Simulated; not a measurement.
What PBE and CCSD(T) cost for Fe3

Fe3 has 3 atoms, and is taken here as neutral and with spin multiplicity 7, which need not be its ground state. A run at the CCSD(T)/def2-SVP level (93 basis functions) took 25 s, on 4 threads of an Arm Neoverse V2, building on an earlier run.

Neighbour distances: Fe–Fe 2.06 to 2.25 Å. Single points, run with an electronic-structure code. Settings: unrestricted; no search from other starts. Each run used 4 threads of an Arm Neoverse V2.

Method     Basis                      Energy (hartree)  Correlation energy (hartree)  Wall time  Notes
PBE-D4     def2-TZVP (135 functions)  −3790.40794       –                             7.5 s      started from an earlier run
revPBE-D4  def2-TZVP (135 functions)  −3790.79879       –                             16 s       started from an earlier run
B97M-V     def2-TZVP (135 functions)  −3790.16327       –                             1.7 min    started from an earlier run
r²SCAN-D4  def2-TZVP (135 functions)  −3790.99629       –                             54 s       started from an earlier run
HF         STO-3G (54 functions)      −3746.60235       –                             12 s
PBE0-D4    def2-TZVP (135 functions)  −3790.32578       –                             26 s       started from an earlier run
ωB97X-V    def2-TZVP (135 functions)  −3790.50525       –                             88 s       started from an earlier run
MP2        def2-TZVP (135 functions)  −3788.41807       −1.38376                      31 s       15 frozen orbitals; started from an earlier run
RPA@PBE    def2-TZVP (135 functions)  −3788.97019       −2.75409                      10 s       15 frozen orbitals; started from an earlier run
CCSD(T)    def2-SVP (93 functions)    −3787.49429       −0.97189                      25 s       15 frozen orbitals; started from an earlier run

No ratio to PBE-D4/def2-TZVP is drawn for the higher levels, because of different settings or a start from an earlier run. ⟨S²⟩ of the unrestricted determinant reaches 18.64, against 12.00 for a pure spin state. The T1 diagnostic reaches 0.062, so coupled cluster is less dependable here than usual.

The CCSD(T)/def2-SVP run was launched with:
    dft run in.yaml --threads 4 --pin off --events-out ev --progress --plain --max-ram 3916MiB

Times are wall-clock times, each measured once on a host shared with other jobs, which makes it rough. The times of the program are those of a development build of December 2026. The results hold for the settings shown, and need not be converged.
